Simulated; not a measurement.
# What PBE and r²SCAN cost for Fe3Co

The system is a crystal of composition Fe3Co. A relaxation of cell and atoms at the r²SCAN level (4 atoms, 6×6×6 k mesh) needed 49 s, on 1 thread of an Intel Xeon Platinum 8488C (Sapphire Rapids). Every run below took under a minute.

Starting cell: 4 atoms, space group Fm-3m, edges of 4.107 Å, angles of 60°, 12.24 Å³ per atom. Relaxations of cell and atoms, computed with an electronic-structure code. Further output: populations. Settings: a 6×6×6 k mesh; spin-polarised.

| Method | Basis | Relaxed volume (Å³/atom) | Gap (eV) | Net moment (μB) | Wall time | Hardware |
| --- | --- | --- | --- | --- | --- | --- |
| PBE | PAW, 420 eV | 11.54 | none | 9.30 | 21 s | 1 thread, Intel Xeon Platinum 8259CL (Cascade Lake) |
| r²SCAN | PAW, 500 eV | 11.42 | none | 9.64 | 49 s | 1 thread, Intel Xeon Platinum 8488C (Sapphire Rapids) |

No cost ratio is given, since the runs differ in hardware and settings.

The r²SCAN run was launched with `dft run input.yaml --threads 1 --pin off --max-ram 3072MiB --backend cpu --events-out ev --progress --plain --runs-dir out`.

Times are wall-clock times, each measured once on a shared host, where other jobs can slow it. The program was a development build of December 2026, and later builds may differ in speed. Some runs may not have reached the lowest state. Results belong to these settings; their convergence is not shown here.
